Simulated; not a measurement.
Sn4H2: results and run times by method

Sn4H2 has 6 atoms, and is taken here as neutral and with spin multiplicity 1. A run at the CCSD(T)/def2-SVP level (114 basis functions) finished in 22 s, on 4 threads of an Arm Neoverse V1, building on an earlier run. Every run below took under a minute.

Neighbour distances: Sn–Sn 2.86 to 3.04 Å, Sn–H 1.78 to 2.08 Å. Single points, computed with an electronic-structure code. Settings: no search from other starts; core potential; started from an earlier run. Each one ran with 4 threads of an Arm Neoverse V1.

Method     Basis                      Energy (hartree)  Correlation energy (hartree)  HOMO–LUMO gap (eV)  Dipole (D)  Wall time  Notes
LDA        def2-TZVP (212 functions)  −857.15796        –                             1.56                –           1.6 s
PBE-D4     def2-TZVP (212 functions)  −858.49776        –                             1.61                1.53        3.3 s      also forces
r²SCAN-D4  def2-TZVP (212 functions)  −858.80796        –                             1.85                –           6.5 s
HSE06-D4   def2-TZVP (212 functions)  −858.51255        –                             2.27                –           5.5 s
PBE0-D4    def2-TZVP (212 functions)  −858.51739        –                             2.99                –           6.0 s
PBE-QIDH   def2-TZVP (212 functions)  −857.70695        –                             –                   –           9.5 s      16 frozen orbitals
MP2        def2-TZVP (212 functions)  −855.88513        −1.27818                      –                   –           5.5 s      16 frozen orbitals
CCSD(T)    def2-SVP (114 functions)   −855.05133        −0.46937                      –                   –           22 s       16 frozen orbitals

No ratio to PBE-D4/def2-TZVP is drawn for the higher levels, since the runs differ in settings.

The CCSD(T)/def2-SVP run was launched with:
    dft run in.yaml --threads 4 --pin off --events-out ev --progress --plain --max-ram 4787MiB

Times are wall-clock times, each measured once on a host shared with other jobs, which makes it rough. The times of the program are those of a development build of December 2026. Results belong to these settings; their convergence is not shown here.
